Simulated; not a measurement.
# C8H14HfO3: results and run times by method

C8H14HfO3 (SMILES CC[C]12[CH]3[CH]4[CH]5[CH]1[Hf]4532([OH])([OH])[O]C) has 26 atoms, and is taken here as neutral and with spin multiplicity 3, which need not be its ground state. A run at the B3LYP-D3(BJ)-ATM/def2-SVPD level (376 basis functions) took 3.3 s, on one NVIDIA H100 GPU and 11 threads of an AMD EPYC 7R13 (Zen 3). Every run below took under a minute.

Neighbour distances include: Hf–O 1.93 to 1.98 Å, Hf–C 2.52 to 2.56 Å, C–O 1.38 Å, C–C 1.41 to 1.52 Å. Single points, computed with an electronic-structure code. Settings: unrestricted; no search from other starts; core potential.

| Method | Basis | Energy (hartree) | Dipole (D) | Wall time | Hardware | Notes |
| --- | --- | --- | --- | --- | --- | --- |
| B3LYP-D3(BJ)-ATM | def2-SVPD (376 functions) | −586.70578 | – | 3.3 s | 1 × NVIDIA H100 + 11 threads, AMD EPYC 7R13 (Zen 3) |  |
| HSE06 | def2-mTZVPP (330 functions) | −586.51131 | 1.46 | 14 s | 11 threads, AMD EPYC 7R13 (Zen 3) | also forces |

No ratio is drawn from the two times, since the runs differ in hardware and settings.

The B3LYP-D3(BJ)-ATM/def2-SVPD run was launched with `dft run in.yaml --threads 11 --pin off --events-out ev --progress --plain --max-ram 110592MiB --backend cuda --devices 0, --max-vram 75GiB`.

Each time is the wall time of a single run on a host shared with other jobs, which makes it rough. The times of the program are those of a development build of December 2026. The results hold for the settings shown, and need not be converged.
